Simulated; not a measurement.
# Ga15N15F: results and run times by method

The system is a supercell of composition Ga15N15F with a charge of −1 per cell. A run at the HSE06 level (31 atoms, 1×1×1 shifted k mesh) finished in 40 s, on 8 threads of an Arm Neoverse V1, building on an earlier run. Every run below took under a minute.

Cell: 31 atoms, edges of 6.437, 6.437 and 10.487 Å, angles of 90°, 90° and 120°, 12.14 Å³ per atom. Single points with forces, run with an electronic-structure code. Settings: a 1×1×1 shifted k mesh; no spin polarisation. Each one ran with 8 threads of an Arm Neoverse V1.

| Method | Basis | Gap (eV) | Largest force (eV/Å) | Wall time | Notes |
| --- | --- | --- | --- | --- | --- |
| LDA | PAW (an earlier set), 420 eV | 2.79 | 0.443 | 4.8 s |  |
| PBE | PAW (an earlier set), 550 eV | 2.88 | 0.026 | 6.8 s |  |
| r²SCAN | PAW (an earlier set), 500 eV | 3.32 | 0.302 | 8.2 s |  |
| HSE06 | PAW (an earlier set), 420 eV | 4.33 | 0.359 | 40 s | started from an earlier run; also populations and analysis of states |

No ratio to PBE is drawn for r²SCAN or HSE06, since the runs differ in settings. From LDA to HSE06 the gap goes from 2.79 to 4.33 eV. At one k point in this cell, the results of HSE06 may be off.

The HSE06 run was launched with `dft run input.yaml --threads 8 --pin off --max-ram 19783MiB --backend cpu --events-out ev --progress --plain --runs-dir out`.

Each time is the wall time of a single run on a shared host, where other jobs can slow it. The program was a development build of December 2026, and later builds may differ in speed. Gaps lie between the cell's highest filled and lowest empty level on the k mesh. The 1×1×1 mesh is coarse, and a denser one would cost more. Results belong to these settings; their convergence is not shown here.
